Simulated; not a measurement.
# What HF and r²SCAN cost for Si3NH4F

Si3NH4F has 9 atoms, and is taken here as neutral and with spin multiplicity 1. A run at the r²SCAN-D4/def2-SVP level (102 basis functions) finished in 1.1 s, on 2 threads of an Intel Xeon 6975P-C (Granite Rapids). Every run below took under ten seconds.

Neighbour distances: Si–Si 2.73 Å, Si–F 1.65 Å, Si–N 1.73 to 1.75 Å, Si–H 1.46 to 1.49 Å. Single points, computed with an electronic-structure code. Hardware for each run: 2 threads of an Intel Xeon 6975P-C (Granite Rapids).
- r²SCAN-D4 (def2-SVP, 102 functions; no search from other starts): 1.1 s; energy −1024.95506 hartree, HOMO–LUMO gap 2.18 eV
- HF (STO-3G, 41 functions): 0.14 s; energy −1010.91482 hartree

No cost ratio is given, since the runs differ in settings.

The r²SCAN-D4/def2-SVP run was launched with `dft run input.yaml --threads 2 --pin off --max-ram 4350MiB --events-out events.jsonl --progress --plain --runs-dir runs`.

Each time is the wall time of a single run on a shared host, where other jobs can slow it. The program was a development build of December 2026, and later builds may differ in speed. Unless noted, its times include a search for a lower state from other starts. The results hold for the settings shown, and need not be converged.
